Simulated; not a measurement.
# Li2Sn: results and run times by method

Li2Sn has 3 atoms, and is taken here with a charge of −1 and with spin multiplicity 2. A run at the CCSD(T)/def2-TZVPPD level (100 basis functions) needed 6.0 s, on 4 threads of an Arm Neoverse V1, building on an earlier run.

Neighbour distances: Li–Sn 2.71 Å. Single points, run with an electronic-structure code. Settings: unrestricted; no search from other starts; core potential; started from an earlier run. Hardware for each run: 4 threads of an Arm Neoverse V1.

| Method | Basis | Energy (hartree) | Correlation energy (hartree) | Wall time | Notes |
| --- | --- | --- | --- | --- | --- |
| LDA | def2-TZVPD (90 functions) | −228.75826 | – | 0.60 s |  |
| PBE-D4 | def2-TZVPD (90 functions) | −229.32048 | – | 1.1 s |  |
| r²SCAN-D4 | def2-TZVPD (90 functions) | −229.43601 | – | 2.7 s | also forces |
| HF | def2-TZVPD (90 functions) | −228.28548 | – | 0.40 s |  |
| CAM-B3LYP-D4 | def2-TZVPD (90 functions) | −229.30988 | – | 2.8 s |  |
| LC-ωPBE | def2-TZVPD (90 functions) | −229.34779 | – | 2.6 s |  |
| ωB97M-V | def2-TZVPD (90 functions) | −229.28575 | – | 11 s |  |
| MP2 | def2-TZVPD (90 functions) | −228.64708 | −0.36160 | 0.55 s | 4 frozen orbitals |
| RPA@PBE | def2-TZVPD (90 functions) | −228.85783 | −0.61732 | 1.7 s | 4 frozen orbitals |
| CCSD(T) | def2-TZVPPD (100 functions) | −228.68084 | −0.39478 | 6.0 s | 4 frozen orbitals |

No ratio to PBE-D4/def2-TZVPD is drawn for the higher levels, because of different settings or a start from an earlier run. The highest filled level lies above zero in at least one run, where the extra charge is then held only by the finite basis. ⟨S²⟩ of the unrestricted determinant reaches 2.39, against 0.75 for a pure spin state. The T1 diagnostic reaches 0.090, so coupled cluster is less dependable here than usual.

The CCSD(T)/def2-TZVPPD run was launched with `dft run in.yaml --threads 4 --pin off --events-out ev --progress --plain --max-ram 3916MiB`.

Times are wall-clock times, each measured once on a shared host, where other jobs can slow it. The program was a development build of December 2026, and later builds may differ in speed. Results belong to these settings; their convergence is not shown here.
